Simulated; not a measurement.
# The cost of calculations on C3H2FNa

C3H2FNa (SMILES [CH][C]([Na])=CF) has 7 atoms, and is taken here as neutral and with spin multiplicity 3, which need not be its ground state. A run at the r²SCAN-D4/def2-SVP level (81 basis functions) needed 5.4 s, on 1 thread of an Arm Neoverse V1.

Neighbour distances: Na–C 2.94 Å, C–F 1.37 Å, C–C 1.27 to 1.36 Å, C–H 1.06 to 1.08 Å. Single points, computed with an electronic-structure code. Settings: unrestricted. Each run used 1 thread of an Arm Neoverse V1.
- r²SCAN-D4 (def2-SVP, 81 functions; no search from other starts): 5.4 s; energy −377.13424 hartree
- HF (STO-3G, 31 functions): 0.24 s; energy −371.00775 hartree

No ratio is drawn from the two times, since the runs differ in settings. ⟨S²⟩ of the unrestricted determinant reaches 2.22, against 2.00 for a pure spin state.

The r²SCAN-D4/def2-SVP run was launched with `dft run input.yaml --threads 1 --pin off --max-ram 2610MiB --events-out events.jsonl --progress --plain --runs-dir runs`.

Each time is the wall time of a single run on a shared host, where other jobs can slow it. The program was a development build of December 2026, and later builds may differ in speed. Unless noted, its times include a search for a lower state from other starts. Results belong to these settings; their convergence is not shown here.
